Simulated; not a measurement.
# How long does CCSD(T) take for CH2FSe?

CH2FSe (SMILES FC=[SeH+]) has 5 atoms, and is taken here with a charge of +1 and with spin multiplicity 1. A run at the CCSD(T)/def2-TZVPP level (138 basis functions) needed 7.5 s, on 1 thread of an AMD EPYC 9R45 (Zen 5). Every run below took under ten seconds.

Neighbour distances: C–Se 1.79 Å, C–F 1.26 Å, Se–H 1.48 Å, C–H 1.10 Å. Single points, computed with an electronic-structure code. Hardware for each run: 1 thread of an AMD EPYC 9R45 (Zen 5).

| Method | Basis | Energy (hartree) | Correlation energy (hartree) | HOMO–LUMO gap (eV) | Wall time | Notes |
| --- | --- | --- | --- | --- | --- | --- |
| PBE0 | def2-TZVPD (152 functions) | −2539.98919 | – | 5.90 | 2.1 s | also forces |
| CCSD(T) | def2-TZVPP (138 functions) | −2538.74769 | −0.70630 | – | 7.5 s | 11 frozen orbitals |

No ratio is drawn from the two times, since the runs differ in settings.

Another geometry was used too. Neighbour distances: C–Se 1.77 Å, C–F 1.29 Å, Se–H 1.46 Å, C–H 1.09 Å. Single point, computed with an electronic-structure code. Settings: def2-SVP (70 functions); no search from other starts. r²SCAN-D4 took 0.54 s on 1 thread of an AMD EPYC 9R45 (Zen 5). Result: energy −2539.88296 hartree.

The CCSD(T)/def2-TZVPP run was launched with `dft run input.yaml --threads 1 --pin off --max-ram 2610MiB --events-out events.jsonl --progress --plain --runs-dir runs`.

Times are wall-clock times, each measured once on a host shared with other jobs, which makes it rough. The times of the program are those of a development build of December 2026. Unless noted, its times include a search for a lower state from other starts. The results hold for the settings shown, and need not be converged.
